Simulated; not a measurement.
# The cost of calculations on C3HF2NO

C3HF2NO (SMILES Fc1coc(F)n1) has 8 atoms, and is taken here as neutral and with spin multiplicity 1. A run at the CCSD(T)/def2-SVP level (103 basis functions) finished in 24 s, on 2 threads of an Intel Xeon at 2.5 GHz (Skylake/Cascade Lake). Every run below took under a minute.

Neighbour distances include: C–F 1.30 to 1.31 Å, C–O 1.33 to 1.39 Å, C–N 1.29 to 1.37 Å, C–C 1.36 Å. Single points, computed with an electronic-structure code. Each run used 2 threads of an Intel Xeon at 2.5 GHz (Skylake/Cascade Lake).

| Method | Basis | Energy (hartree) | Correlation energy (hartree) | Wall time | Notes |
| --- | --- | --- | --- | --- | --- |
| MP2 | def2-TZVPP (231 functions) | −443.88636 | −1.37120 | 16 s | 7 frozen orbitals |
| CCSD(T) | def2-SVP (103 functions) | −443.11169 | −1.13246 | 24 s | 7 frozen orbitals |

No ratio is drawn from the two times, since the runs differ in settings.

Another geometry was used too. Neighbour distances include: C–F 1.30 to 1.32 Å, C–O 1.33 to 1.36 Å, C–N 1.29 to 1.36 Å, C–C 1.36 Å. Single point, run with an electronic-structure code. Settings: def2-SVP (103 functions); no search from other starts. r²SCAN-D4 took 8.5 s on 2 threads of an Intel Xeon at 2.5 GHz (Skylake/Cascade Lake). Result: energy −443.99515 hartree, HOMO–LUMO gap 5.37 eV.

The CCSD(T)/def2-SVP run was launched with `dft run input.yaml --threads 2 --pin off --max-ram 5220MiB --events-out events.jsonl --progress --plain --runs-dir runs`.

Each time is the wall time of a single run on a host shared with other jobs, which makes it rough. The times of the program are those of a development build of December 2026. Unless noted, its times include a search for a lower state from other starts. The results hold for the settings shown, and need not be converged.
